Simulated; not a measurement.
The cost of calculations on CH3Pt

CH3Pt has 5 atoms, and is taken here as neutral and with spin multiplicity 2. A run at the CCSDT(Q)/def2-SVP level (61 basis functions) finished in 49 s, on one NVIDIA H100 GPU and 2 threads of an AMD EPYC 7R13 (Zen 3). Every run below took under five minutes.

Neighbour distances: Pt–C 1.98 Å, C–H 1.09 Å. Single points, computed with an electronic-structure code. Settings: def2-SVP (61 functions); unrestricted; core potential.

Method    Energy (hartree)  Correlation energy (hartree)  Wall time  Hardware                                            Notes
BLYP      −159.13423        –                             19 s       1 thread, AMD EPYC 7R13 (Zen 3)
PBE       −159.15678        –                             10 s       1 thread, AMD EPYC 7R13 (Zen 3)
r²SCAN    −159.19211        –                             1.8 min    1 thread, AMD EPYC 7R13 (Zen 3)
HF        −157.96293        –                             4.5 s      1 thread, AMD EPYC 7R13 (Zen 3)
B3LYP     −159.21869        –                             4.7 s      1 thread, AMD EPYC 7R13 (Zen 3)
PBE0      −159.11114        –                             4.8 s      1 thread, AMD EPYC 7R13 (Zen 3)
ωB97M-V   −159.04322        –                             19 s       1 thread, AMD EPYC 7R13 (Zen 3)
B2PLYP    −158.87403        –                             8.0 s      1 thread, AMD EPYC 7R13 (Zen 3)                     5 frozen orbitals
RPA@PBE   −158.55385        −0.61920                      15 s       1 thread, AMD EPYC 7R13 (Zen 3)                     5 frozen orbitals
CCSD(T)   −158.37749        −0.41455                      77 s       1 thread, AMD EPYC 7R13 (Zen 3)                     5 frozen orbitals
CCSDT(Q)  −158.37847        −0.41553                      49 s       1 × NVIDIA H100 + 2 threads, AMD EPYC 7R13 (Zen 3)  5 frozen orbitals

No ratio to PBE is drawn for the higher levels, because of different hardware or searches for a lower state. CCSDT(Q) lies 0.98 millihartree below CCSD(T).

The CCSDT(Q) run was launched with:
    dft run in.yaml --threads 2 --pin off --events-out ev --progress --plain --max-ram 24576MiB --backend cuda --devices 0, --max-vram 18GiB

Each time is the wall time of a single run on a shared host, where other jobs can slow it. Other jobs may have used the GPU too. The times of the program are those of a development build of December 2026. Unless noted, its times include a search for a lower state from other starts. Results belong to these settings; their convergence is not shown here.
